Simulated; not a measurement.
How long does CCSD(T) take for C3H7In?

C3H7In (SMILES C=[C](C)[InH2]) has 11 atoms, and is taken here as neutral and with spin multiplicity 1. A run at the CCSD(T)/def2-TZVPP level (241 basis functions) took 2.8 min, on 4 threads of an Arm Neoverse V2. Every run below took under five minutes.

Neighbour distances: In–C 2.15 Å, C–C 1.33 to 1.50 Å, In–H 1.73 Å, C–H 1.09 to 1.10 Å. Single points, computed with an electronic-structure code. Settings: core potential. Each one ran with 4 threads of an Arm Neoverse V2.

Method        Basis                       Energy (hartree)  Correlation energy (hartree)  HOMO–LUMO gap (eV)  Dipole (D)  Wall time  Notes
LDA           def2-TZVPP (241 functions)  −307.19404        –                             3.59                –           1.3 s
revPBE-D4     def2-TZVPP (241 functions)  −308.68754        –                             3.79                –           2.2 s
B97M-V        def2-TZVPP (241 functions)  −308.65924        –                             4.05                –           10 s
r²SCAN-D4     def2-TZVPP (241 functions)  −308.64425        –                             4.20                0.79        4.9 s      also forces
CAM-B3LYP-D4  def2-TZVPP (241 functions)  −308.56269        –                             7.76                –           3.5 s
HSE06-D4      def2-TZVPP (241 functions)  −308.49457        –                             4.88                –           3.2 s
PBE0-D4       def2-TZVPP (241 functions)  −308.50411        –                             5.63                –           3.0 s
B2PLYP        def2-TZVPP (241 functions)  −308.31869        –                             –                   –           6.0 s      7 frozen orbitals
MP2           def2-QZVPP (463 functions)  −307.89837        −1.01772                      –                   –           22 s       7 frozen orbitals
RPA@PBE       def2-TZVPP (241 functions)  −308.10762        −1.28486                      –                   –           7.0 s      7 frozen orbitals
CCSD(T)       def2-TZVPP (241 functions)  −307.73774        −0.86387                      –                   –           2.8 min    7 frozen orbitals

On like hardware and at like settings, B2PLYP/def2-TZVPP took about 4.6 times as long as LDA/def2-TZVPP, RPA@PBE/def2-TZVPP about 5.4 times and CCSD(T)/def2-TZVPP about 130 times. No ratio to LDA/def2-TZVPP is drawn for r²SCAN-D4/def2-TZVPP or MP2/def2-QZVPP, since the runs differ in settings.

The CCSD(T)/def2-TZVPP run was launched with:
    dft run in.yaml --threads 4 --pin off --events-out ev --progress --plain --max-ram 10444MiB

Times are wall-clock times, each measured once on a host shared with other jobs, which makes it rough. The program was a development build of December 2026, and later builds may differ in speed. Unless noted, its times include a search for a lower state from other starts. Results belong to these settings; their convergence is not shown here.
